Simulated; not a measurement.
The cost of calculations on C3H2FMg

C3H2FMg (SMILES [C]=[C]1[CH2][Mg-]1[F]) has 7 atoms, and is taken here with a charge of −1 and with spin multiplicity 1. A run at the r²SCAN-D4/def2-SVPD level (120 basis functions) took 0.68 s, on 2 threads of an AMD EPYC 9B45 (Zen 5).

Neighbour distances: Mg–F 1.75 Å, Mg–C 2.08 to 2.11 Å, C–C 1.23 to 1.54 Å, C–H 1.10 Å. Single points, computed with an electronic-structure code. Hardware for each run: 2 threads of an AMD EPYC 9B45 (Zen 5).

Method     Basis                      Energy (hartree)  Wall time  Notes
r²SCAN-D4  def2-SVPD (120 functions)  −415.08636        0.68 s     no search from other starts
HF         STO-3G (31 functions)      −408.27178        0.08 s

No cost ratio is given, since the runs differ in settings.

The r²SCAN-D4/def2-SVPD run was launched with:
    dft run input.yaml --threads 2 --pin off --max-ram 4350MiB --events-out events.jsonl --progress --plain --runs-dir runs

Times are wall-clock times, each measured once on a shared host, where other jobs can slow it. The times of the program are those of a development build of December 2026. Unless noted, its times include a search for a lower state from other starts. Results belong to these settings; their convergence is not shown here.
